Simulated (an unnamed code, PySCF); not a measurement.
# What PBE cost for C3H5FS

C3H5FS (SMILES FC1CCS1) has 10 atoms, and is taken here as neutral and with spin multiplicity 1.

Neighbour distances: C–S 1.84 Å, C–F 1.36 Å, C–C 1.52 to 1.53 Å, C–H 1.10 Å. NMR calculations, run with PySCF 2.14.0 (with in-house routines). Settings: pcSseg-2 (257 functions); density fitting. Each one ran with 1 thread of an Arm Neoverse N1.

| Method | Mean C shielding (ppm) | Mean H shielding (ppm) | HOMO–LUMO gap (eV) | Wall time |
| --- | --- | --- | --- | --- |
| BLYP | 117.4 | 27.66 | 4.28 | 56 s |
| PBE | 123.3 | 27.49 | 4.32 | 56 s |
| B3LYP | 124.1 | 27.78 | 6.03 | 44 s |
| PBE0 | 130.9 | 27.69 | 6.52 | 45 s |
| mPW1PW91 | 130.1 | 27.75 | 6.54 | 44 s |

At the same numerical settings on the same kind of machine, PBE0 took about 0.79 times as long as PBE. A ratio under one can come from fewer iterations or a quieter host.

Another geometry was used too. Neighbour distances: C–S 1.85 Å, C–F 1.37 Å, C–C 1.53 to 1.54 Å, C–H 1.10 Å. Single points, run with the unnamed code. Hardware for each run: 2 threads of an Intel Xeon at 2.7 GHz.

| Method | Basis | Energy (hartree) | Correlation energy (hartree) | Notes |
| --- | --- | --- | --- | --- |
| MP2 | def2-TZVPP (236 functions) | −614.47736 | −0.92538 | 9 frozen orbitals |
| CCSD(T) | def2-SVP (99 functions) | −613.95135 | −0.79630 | 9 frozen orbitals |

Another geometry was used too. Neighbour distances: C–S 1.83 to 1.84 Å, C–F 1.36 Å, C–C 1.53 Å, C–H 1.09 Å. Single point, computed with the unnamed code. Settings: def2-SVP (99 functions); no search from other starts. r²SCAN-D4 result: energy −614.90219 hartree.

The MP2/def2-TZVPP run was launched with `dft run input.yaml --threads 2 --pin off --max-ram 4350MiB --events-out events.jsonl --progress --plain --runs-dir runs`.

Times are wall-clock times, each measured once on a host shared with other jobs, which makes it rough. The unnamed code was a development build of December 2026. The results hold for the settings shown, and need not be converged.
